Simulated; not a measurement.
# C6H6Cl2O4Ti at 3 levels of theory: results, times and hardware

C6H6Cl2O4Ti has 19 atoms, and is taken here with a charge of +1 and with spin multiplicity 2. A run at the PBE0-D4/def2-SVP level (237 basis functions) took 27 s, on 4 threads of an Arm Neoverse V1. Every run below took under a minute.

Neighbour distances include: Ti–Cl 2.23 Å, Ti–O 1.96 to 2.10 Å, C–O 1.26 to 1.28 Å, C–C 1.40 to 1.42 Å. Single points, run with an electronic-structure code. Settings: def2-SVP (237 functions); unrestricted; no search from other starts. Each run used 4 threads of an Arm Neoverse V1.

| Method | Energy (hartree) | Wall time | Notes |
| --- | --- | --- | --- |
| PBE-D4 | −2301.00887 | 15 s | started from an earlier run |
| PBE0-D4 | −2301.05845 | 27 s |  |
| r²SCANh-D4 | −2301.75049 | 39 s | started from an earlier run |

No ratio to PBE-D4 is drawn for PBE0-D4 or r²SCANh-D4, because of different settings or a start from an earlier run.

The PBE0-D4 run was launched with `dft run in.yaml --threads 4 --pin off --events-out ev --progress --plain --max-ram 6963MiB`.

Each time is the wall time of a single run on a host shared with other jobs, which makes it rough. The times of the program are those of a development build of December 2026. The results hold for the settings shown, and need not be converged.
